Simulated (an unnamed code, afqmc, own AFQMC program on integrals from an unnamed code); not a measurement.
The cost of calculations on CH4AlFS

CH4AlFS (SMILES [CH3][Al]([F])[SH]) has 8 atoms, and is taken here as neutral and with spin multiplicity 1.

Neighbour distances include: Al–S 2.18 Å, Al–F 1.65 Å, Al–C 1.93 Å, S–H 1.34 Å. Single points, computed with the unnamed code. Settings: cc-pVDZ (84 functions). Each one ran with 1 thread of an Arm Neoverse V2.

Method   Energy (hartree)  Correlation energy (hartree)  HOMO–LUMO gap (eV)  Wall time  Notes
PBE      −780.63620        –                             5.41                7.2 s
revPBE   −780.92718        –                             5.46                6.9 s
r²SCAN   −780.98702        –                             6.08                15 s
HF       −779.22230        –                             13.00               2.8 s
B3LYP    −781.14394        –                             6.94                9.3 s
PBE0     −780.70729        –                             7.42                8.7 s
ωB97M-V  −781.01857        –                             11.28               89 s
B2PLYP   −780.72596        –                             –                   13 s       12 frozen orbitals
MP2      −779.75027        −0.52797                      –                   3.3 s      12 frozen orbitals
RPA@PBE  −780.03941        −0.85051                      –                   12 s       12 frozen orbitals
CCSD(T)  −779.80185        −0.57955                      –                   16 s       12 frozen orbitals

At the same numerical settings on the same kind of machine, B2PLYP took about 1.8 times as long as PBE, MP2 about 0.46 times and RPA@PBE about 1.7 times. A ratio under one can come from fewer iterations or a quieter host. No ratio to PBE is drawn for r²SCAN or CCSD(T), since the runs differ in settings. MP2 gives 91 % of the correlation energy of CCSD(T).

Another geometry was used too. Neighbour distances include: Al–S 2.18 Å, Al–F 1.67 Å, Al–C 1.93 Å, S–H 1.35 Å. Single point, computed with afqmc (an in-house AFQMC program). Settings: def2-TZVP (160 functions); 24 correlated electrons; integrals made beforehand; AFQMC/HF (phaseless, with the HF trial state; statistical error 1.45 millihartree). Result: energy −780.04243 hartree.

Neighbour distances at the start include: Al–S 2.21 Å, Al–F 1.77 Å, Al–C 1.93 Å, S–H 1.41 Å. Geometry optimisations, run with the unnamed code.

Method  Basis                    Energy (hartree)  Dipole (D)  Wall time  Hardware
PBE-D4  cc-pVDZ (84 functions)   −780.64529        1.25        44 s       1 thread, Arm Neoverse V1
PBE0    def2-SVP (84 functions)  −780.39967        1.07        19 s       1 × NVIDIA H100 + 1 thread, AMD EPYC 7R13 (Zen 3)

No cost ratio is given, since the runs differ in hardware and settings.

The AFQMC/HF/def2-TZVP run was launched with:
    afqmc ham --method phaseless --trial hf --walkers 900 --populations 10 --least-time 40 --time-step 0.005 --steps-per-block 20 --equilibration-blocks 112 --max-blocks 4000 --target-error 0.0014999999999999998 --factor-cut 1e-05 --seed 7180 --taylor-order 6

Times are wall-clock times, each measured once on a shared host, where other jobs can slow it. Other jobs may have used the GPU too. The unnamed code was a development build of December 2026, and later builds may differ in speed. Unless noted, its times include a search for a lower state from other starts. Results belong to these settings; their convergence is not shown here.
